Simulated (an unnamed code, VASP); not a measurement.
What r²SCAN cost for NaScI4

The system is a crystal of composition NaScI4. A relaxation of cell and atoms at the r²SCAN+rVV10 level (6 atoms, 6×6×4 k mesh) needed 4.5 min in the unnamed code, on 2 threads of an AMD EPYC 7R13 (Zen 3).

Starting cell: 6 atoms, space group C2/m, edges of 8.072, 8.072 and 7.715 Å, angles of 117.1°, 117.1° and 30.1°, 37.07 Å³ per atom. Relaxation of cell and atoms, computed with the unnamed code. Further output: fields on a grid. Settings: plane waves to 500 eV with PAW; a 6×6×4 k mesh; no spin polarisation. r²SCAN+rVV10 took 4.5 min on 2 threads of an AMD EPYC 7R13 (Zen 3). Result: relaxed volume 36.69 Å³/atom, gap 1.82 eV.

The cell is the same as at the start above. Single point with forces, stress and fields on a grid, computed with VASP 6.6.1. Settings: plane waves to 520 eV with PAW (I, Na_pv, Sc_sv); a 6×6×4 k mesh; no spin polarisation; PBEsol. Result: gap 1.46 eV, pressure 0.1 GPa, largest force 0.017 eV/Å.

The r²SCAN+rVV10 run was launched with:
    dft run input.yaml --threads 2 --pin off --max-ram 20275MiB --backend cpu --events-out ev --progress --plain --runs-dir out

Times are wall-clock times, each measured once on a shared host, where other jobs can slow it. The times of the unnamed code are those of a development build of December 2026. Gaps are read on the k mesh, which can miss the band edges. Results belong to these settings; their convergence is not shown here.
